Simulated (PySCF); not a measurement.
# The cost of calculations on Mg2H2Br2

Mg2H2Br2 has 6 atoms, and is taken here as neutral and with spin multiplicity 1. A run at the PBE0/6-311G** level (152 basis functions) needed 57 s in PySCF, on 1 thread of an Arm Neoverse V2. Every run below took under a minute.

Neighbour distances: Mg–Br 2.53 Å, Mg–H 1.56 Å. Single points with forces, run with PySCF 2.14.0. Each run used 1 thread of an Arm Neoverse V2.

| Method | Basis | Energy (hartree) | HOMO–LUMO gap (eV) | Dipole (D) | Wall time | Notes |
| --- | --- | --- | --- | --- | --- | --- |
| PBE | 6-31G** (110 functions) | −5548.14455 | 5.32 | 0.06 | 53 s |  |
| HF | def2-SVP (110 functions) | −5544.61304 | 12.33 | 0.07 | 12 s |  |
| B3LYP | 6-31G* (112 functions) | −5549.29778 | 6.80 | 0.06 | 54 s | Cartesian functions |
| PBE0 | def2-SVP (110 functions) | −5548.25070 | 7.19 | 0.06 | 34 s |  |
| PBE0 | 6-311G** (152 functions) | −5548.94061 | 7.15 | 0.06 | 57 s |  |

With matching settings and hardware, PBE0/def2-SVP took about 2.9 times as long as HF/def2-SVP. No ratio to HF/def2-SVP is drawn for B3LYP/6-31G* or PBE0/6-311G**, since the runs differ in settings.

The PBE0/6-311G** run was launched with `OMP_NUM_THREADS=1 python job.py`.

Times are wall-clock times, each measured once on a host shared with other jobs, which makes it rough. The results hold for the settings shown, and need not be converged.
